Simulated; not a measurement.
# C3H12Si3 at 3 levels of theory: results, times and hardware

C3H12Si3 has 18 atoms, and is taken here as neutral and with spin multiplicity 1. A run at the CCSD(T)/def2-SVP level (156 basis functions) finished in 38 s, on 2 threads of an Intel Xeon at 2.7 GHz. Every run below took under a minute.

Neighbour distances: Si–Si 2.65 Å, Si–C 1.89 to 1.92 Å, Si–H 1.51 Å, C–H 1.11 Å. Single points, run with an electronic-structure code. Each one ran with 2 threads of an Intel Xeon at 2.7 GHz.

| Method | Basis | Energy (hartree) | Correlation energy (hartree) | Wall time | Notes |
| --- | --- | --- | --- | --- | --- |
| MP2 | def2-TZVPP (387 functions) | −988.37629 | −0.89900 | 20 s | 18 frozen orbitals |
| CCSD(T) | def2-SVP (156 functions) | −987.87950 | −0.84111 | 38 s | 18 frozen orbitals |

No cost ratio is given, since the runs differ in settings.

Another geometry was used too. Neighbour distances: Si–Si 2.76 Å, Si–C 1.90 to 1.92 Å, Si–H 1.46 to 1.47 Å, C–H 1.09 Å. Single point, computed with an electronic-structure code. Settings: def2-SVP (156 functions); no search from other starts. r²SCAN-D4 took 3.3 s on 2 threads of an Intel Xeon at 2.7 GHz. Result: energy −989.51176 hartree.

The CCSD(T)/def2-SVP run was launched with `dft run input.yaml --threads 2 --pin off --max-ram 5220MiB --events-out events.jsonl --progress --plain --runs-dir runs`.

Times are wall-clock times, each measured once on a shared host, where other jobs can slow it. The program was a development build of December 2026, and later builds may differ in speed. Unless noted, its times include a search for a lower state from other starts. The results hold for the settings shown, and need not be converged.
